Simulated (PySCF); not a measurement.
What M06-2X and PBE0 cost for C5H14O3Si2

C5H14O3Si2 (SMILES CC(=O)O[SiH2]O[SiH2]C(C)C) has 24 atoms, and is taken here as neutral and with spin multiplicity 1. An NMR calculation at the PBE0/6-31G* level (176 basis functions) finished in 48 s in PySCF, on 1 thread of an Intel Xeon Platinum 8375C (Ice Lake). Every run below took under a minute.

Neighbour distances include: Si–O 1.61 to 1.65 Å, Si–C 1.91 Å, C–O 1.20 to 1.32 Å, C–C 1.50 to 1.53 Å. NMR calculation, run with PySCF 2.14.0 (with in-house routines). Settings: 6-31G* (176 functions); density fitting. PBE0 took 48 s on 1 thread of an Intel Xeon Platinum 8375C (Ice Lake). Result: mean C shielding 149.5 ppm, mean H shielding 29.83 ppm, HOMO–LUMO gap 8.22 eV.

Another geometry was used too. Neighbour distances include: Si–O 1.63 to 1.66 Å, Si–C 1.92 Å, C–O 1.19 to 1.34 Å, C–C 1.51 to 1.55 Å. Single point, computed with PySCF 2.14.0 (with in-house routines). Settings: 6-31G* (176 functions); density fitting. M06-2X took 26 s on 1 thread of an Intel Xeon Platinum 8375C (Ice Lake). Result: energy −1003.46329 hartree, HOMO–LUMO gap 10.59 eV, dipole 3.22 D.

Times are wall-clock times, each measured once on a shared host, where other jobs can slow it. The results hold for the settings shown, and need not be converged.
